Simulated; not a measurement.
The cost of calculations on C5H6GeN2

C5H6GeN2 (SMILES C#Cc1cnc[n]1[GeH3]) has 14 atoms, and is taken here as neutral and with spin multiplicity 1. A run at the CCSD(T)/def2-SVP level (160 basis functions) finished in 2.9 min, on 2 threads of an Intel Xeon at 2.5 GHz (Skylake/Cascade Lake). Every run below took under five minutes.

Neighbour distances include: Ge–N 1.90 Å, C–N 1.33 to 1.40 Å, C–C 1.23 to 1.41 Å, Ge–H 1.54 Å. Single points, computed with an electronic-structure code. Each one ran with 2 threads of an Intel Xeon at 2.5 GHz (Skylake/Cascade Lake).

Method   Basis                       Energy (hartree)  Correlation energy (hartree)  Wall time  Notes
MP2      def2-TZVPP (349 functions)  −2378.56892       −1.43558                      62 s       16 frozen orbitals
CCSD(T)  def2-SVP (160 functions)    −2377.81733       −1.28376                      2.9 min    16 frozen orbitals

No cost ratio is given, since the runs differ in settings.

Another geometry was used too. Neighbour distances include: Ge–N 1.84 Å, C–N 1.30 to 1.38 Å, C–C 1.20 to 1.40 Å, Ge–H 1.49 Å. Single point, run with an electronic-structure code. Settings: def2-SVP (160 functions); no search from other starts. r²SCAN-D4 took 8.7 s on 2 threads of an Intel Xeon at 2.5 GHz (Skylake/Cascade Lake). Result: energy −2379.91389 hartree, HOMO–LUMO gap 4.44 eV.

The CCSD(T)/def2-SVP run was launched with:
    dft run input.yaml --threads 2 --pin off --max-ram 5220MiB --events-out events.jsonl --progress --plain --runs-dir runs

Each time is the wall time of a single run on a host shared with other jobs, which makes it rough. The program was a development build of December 2026, and later builds may differ in speed. Unless noted, its times include a search for a lower state from other starts. The results hold for the settings shown, and need not be converged.
